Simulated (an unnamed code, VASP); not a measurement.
# Timings for BaFePF: PBE and r²SCAN

The system is a crystal of composition BaFePF. A run at the r²SCAN level (8 atoms, 6×6×3 k mesh) needed 56 min in VASP, with 1 MPI rank on an Intel Xeon (Emerald Rapids).

Cell: 8 atoms, space group P4/nmm, edges of 4.130, 4.130 and 9.397 Å, angles of 90°, 20.04 Å³ per atom. Single point with forces, stress and populations, computed with VASP 6.6.1. Settings: plane waves to 660 eV with PAW (Ba_sv, F, Fe, P); a 6×6×3 k mesh; spin-polarised; symmetry off. r²SCAN took 56 min with 1 MPI rank on an Intel Xeon (Emerald Rapids). Result: no gap, pressure −2.6 GPa, largest force 1.785 eV/Å.

The forces show that the atoms are well away from equilibrium. The time of r²SCAN includes a first step with PBE, which took 13 min.

Another cell: 8 atoms, space group P4/nmm, edges of 4.177, 4.177 and 9.500 Å, angles of 90°, 20.72 Å³ per atom. Single point with forces, stress and fields on a grid, run with the unnamed code. Settings: plane waves to 420 eV with PAW; a 4×4×2 k mesh; no spin polarisation. Result: no gap, pressure −9.7 GPa, largest force 3.062 eV/Å.

The forces show that the atoms are well away from equilibrium.

Each step of the r²SCAN run was launched with `mpirun -np 1 vasp_std > vasp.out`.

Each time is the wall time of a single run on a host shared with other jobs, which makes it rough. The unnamed code was a development build of December 2026. Results belong to these settings; their convergence is not shown here.
